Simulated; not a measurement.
C4H3N3 at 2 levels of theory: results, times and hardware

C4H3N3 (SMILES N#Cc1c[nH]cn1) has 10 atoms, and is taken here as neutral and with spin multiplicity 3, which need not be its ground state. A run at the PBE0/def2-SVPD level (164 basis functions) took 7.8 s, on 2 threads of an Arm Neoverse V2.

Neighbour distances: C–N 1.17 to 1.38 Å, C–C 1.39 to 1.42 Å, N–H 1.01 Å, C–H 1.09 Å. Single point, run with an electronic-structure code. Settings: def2-SVPD (164 functions); unrestricted. PBE0 took 7.8 s on 2 threads of an Arm Neoverse V2. Result: energy −317.73408 hartree.

Another geometry was used too. Neighbour distances: C–N 1.15 to 1.37 Å, C–C 1.38 to 1.41 Å, N–H 1.01 Å, C–H 1.07 Å. Single point, computed with an electronic-structure code. Settings: def2-SVP (113 functions); unrestricted; no search from other starts. r²SCAN-D4 took 4.2 s on 2 threads of an Arm Neoverse V2. Result: energy −317.90027 hartree.

The PBE0/def2-SVPD run was launched with:
    dft run input.yaml --threads 2 --pin off --max-ram 4350MiB --events-out events.jsonl --progress --plain --runs-dir runs

Times are wall-clock times, each measured once on a host shared with other jobs, which makes it rough. The program was a development build of December 2026, and later builds may differ in speed. Unless noted, its times include a search for a lower state from other starts. Results belong to these settings; their convergence is not shown here.
